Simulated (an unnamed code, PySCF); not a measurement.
# How long does CCSD(T) take for C4H3Cl2FO2?

C4H3Cl2FO2 (SMILES O=C(O)C=CC(F)(Cl)Cl) has 12 atoms, and is taken here as neutral and with spin multiplicity 1. A run at the CCSD(T)/def2-SVP level (149 basis functions) needed 44 s in the unnamed code, on 4 threads of an Arm Neoverse V1.

Neighbour distances include: C–Cl 1.80 Å, C–F 1.34 Å, C–O 1.21 to 1.35 Å, C–C 1.34 to 1.49 Å. Single points, run with the unnamed code. Each one ran with 4 threads of an Arm Neoverse V1.

| Method | Basis | Energy (hartree) | Correlation energy (hartree) | Wall time | Notes |
| --- | --- | --- | --- | --- | --- |
| MP2 | def2-TZVPP (343 functions) | −1323.27803 | −1.71890 | 12 s | 17 frozen orbitals |
| CCSD(T) | def2-SVP (149 functions) | −1322.18832 | −1.42909 | 44 s | 17 frozen orbitals |

No cost ratio is given, since the runs differ in settings.

Another geometry was used too. Neighbour distances include: C–Cl 1.79 Å, C–F 1.35 Å, C–O 1.20 to 1.33 Å, C–C 1.33 to 1.48 Å. TDDFT calculation with polarisability and fields on a grid, computed with PySCF 2.14.0 (with in-house routines). Settings: def2-SVPD (227 functions); density fitting; PBE0 (6 singlets and 2 triplets). Result: lowest singlet excitation 4.60 eV, HOMO–LUMO gap 6.32 eV.

Another geometry was used too. Neighbour distances include: C–Cl 1.78 to 1.80 Å, C–F 1.35 Å, C–O 1.20 to 1.33 Å, C–C 1.33 to 1.49 Å. Single point, computed with the unnamed code. Settings: def2-SVP (149 functions); no search from other starts. r²SCAN-D4 took 2.2 s on 4 threads of an Arm Neoverse V1. Result: energy −1324.06058 hartree.

The CCSD(T)/def2-SVP run was launched with `dft run input.yaml --threads 4 --pin off --max-ram 7830MiB --events-out events.jsonl --progress --plain --runs-dir runs`.

Times are wall-clock times, each measured once on a host shared with other jobs, which makes it rough. The times of the unnamed code are those of a development build of December 2026. Unless noted, its times include a search for a lower state from other starts. Results belong to these settings; their convergence is not shown here.
